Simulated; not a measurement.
# How long does B3LYP take for La2Br6?

La2Br6 has 8 atoms, and is taken here as neutral and with spin multiplicity 3, which need not be its ground state. A run at the B3LYP-D4/def2-SVP level (256 basis functions) finished in 39 s, on 4 threads of an Arm Neoverse V2, building on an earlier run. Every run below took under a minute.

Neighbour distances: La–La 3.66 Å, La–Br 2.80 to 3.01 Å, Br–Br 2.97 Å. Single points, run with an electronic-structure code. Settings: def2-SVP (256 functions); unrestricted; no search from other starts; core potential; started from an earlier run. Hardware for each run: 4 threads of an Arm Neoverse V2.
- PBE-D4: 18 s; energy −15504.44984 hartree
- r²SCAN-D4: 52 s; energy −15506.71990 hartree
- B3LYP-D4: 39 s; energy −15506.92627 hartree
- BHLYP-D4: 45 s; energy −15506.53447 hartree
- PBE0-D4: 39 s; energy −15504.94693 hartree

No ratio to PBE-D4 is drawn for the higher levels, because of a start from an earlier run.

The B3LYP-D4 run was launched with `dft run in.yaml --threads 4 --pin off --events-out ev --progress --plain --max-ram 6963MiB`.

Each time is the wall time of a single run on a host shared with other jobs, which makes it rough. The times of the program are those of a development build of December 2026. The results hold for the settings shown, and need not be converged.
